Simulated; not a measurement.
# How long does CCSD(T) take for SiN2H9Cl?

SiN2H9Cl has 13 atoms, and is taken here as neutral and with spin multiplicity 1. A run at the CCSD(T)/def2-TZVPP level (272 basis functions) needed 94 s, on 8 threads of an Arm Neoverse V2. Every run below took under five minutes.

Neighbour distances: Si–Cl 2.44 Å, Si–N 1.89 Å, Si–H 1.48 to 1.52 Å, N–H 1.01 to 1.06 Å. No bond of normal length joins SiNH6Cl and NH3, which come within 1.77 Å. The geometry need not be a minimum. Single points, computed with an electronic-structure code. Hardware for each run: 8 threads of an Arm Neoverse V2.

| Method | Basis | Energy (hartree) | Correlation energy (hartree) | HOMO–LUMO gap (eV) | Wall time | Notes |
| --- | --- | --- | --- | --- | --- | --- |
| BLYP-D4 | def2-TZVPP (272 functions) | −864.68171 | – | – | 1.3 s |  |
| PBE-D4 | def2-TZVPP (272 functions) | −864.24649 | – | – | 1.2 s |  |
| B97M-V | def2-TZVPP (272 functions) | −864.51173 | – | – | 5.0 s |  |
| r²SCAN-D4 | def2-TZVPP (272 functions) | −864.60489 | – | – | 2.5 s |  |
| HF | STO-3G (37 functions) | −852.87207 | – | – | 0.10 s |  |
| B3LYP-D4 | def2-TZVPP (272 functions) | −864.78783 | – | – | 1.6 s |  |
| PBE0-D4 | def2-TZVPP (272 functions) | −864.32478 | – | 6.95 | 1.9 s |  |
| ωB97M-V | def2-TZVPP (272 functions) | −864.61258 | – | – | 4.7 s |  |
| B2PLYP | def2-TZVPP (272 functions) | −864.37688 | – | – | 3.0 s | 12 frozen orbitals |
| MP2 | def2-QZVPP (524 functions) | −863.57740 | −0.87719 | – | 13 s | 12 frozen orbitals |
| RPA@PBE | def2-TZVPP (272 functions) | −863.99708 | −1.37736 | – | 3.2 s | 12 frozen orbitals |
| CCSD(T) | def2-TZVPP (272 functions) | −863.57419 | −0.90170 | – | 94 s | 12 frozen orbitals |

With matching settings and hardware, B2PLYP/def2-TZVPP took about 2.4 times as long as PBE-D4/def2-TZVPP, RPA@PBE/def2-TZVPP about 2.5 times and CCSD(T)/def2-TZVPP about 75 times. No ratio to PBE-D4/def2-TZVPP is drawn for MP2/def2-QZVPP, since the runs differ in settings.

The CCSD(T)/def2-TZVPP run was launched with `dft run in.yaml --threads 8 --pin off --events-out ev --progress --plain --max-ram 19148MiB`.

Each time is the wall time of a single run on a shared host, where other jobs can slow it. The times of the program are those of a development build of December 2026. Unless noted, its times include a search for a lower state from other starts. Results belong to these settings; their convergence is not shown here.
